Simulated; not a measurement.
# LiBHI: results and run times by method

LiBHI has 4 atoms, and is taken here as neutral and with spin multiplicity 1. A run at the CCSD(T)/def2-TZVPP level (114 basis functions) needed 10 s, on 2 threads of an Arm Neoverse V2. Every run below took under a minute.

Neighbour distances: B–I 2.07 Å, Li–B 2.15 Å, I–H 1.91 Å. Single points, computed with an electronic-structure code. Settings: def2-TZVPP (114 functions); core potential. Each one ran with 2 threads of an Arm Neoverse V2.

| Method | Energy (hartree) | Correlation energy (hartree) | HOMO–LUMO gap (eV) | Wall time | Notes |
| --- | --- | --- | --- | --- | --- |
| PBE-D4 | −330.45489 | – | – | 1.2 s |  |
| r²SCAN-D4 | −330.61641 | – | – | 2.4 s |  |
| B3LYP-D4 | −330.63455 | – | – | 1.1 s |  |
| PBE0-D4 | −330.47855 | – | 2.56 | 1.0 s |  |
| ωB97M-V | −330.46941 | – | – | 4.5 s |  |
| CCSD(T) | −329.86784 | −0.67677 | – | 10 s | 5 frozen orbitals |

On like hardware and at like settings, r²SCAN-D4 took about 1.9 times as long as PBE-D4, ωB97M-V about 3.6 times and CCSD(T) about 8.0 times.

The CCSD(T) run was launched with `dft run in.yaml --threads 2 --pin off --events-out ev --progress --plain --max-ram 4352MiB`.

Times are wall-clock times, each measured once on a host shared with other jobs, which makes it rough. The program was a development build of December 2026, and later builds may differ in speed. Unless noted, its times include a search for a lower state from other starts. The results hold for the settings shown, and need not be converged.
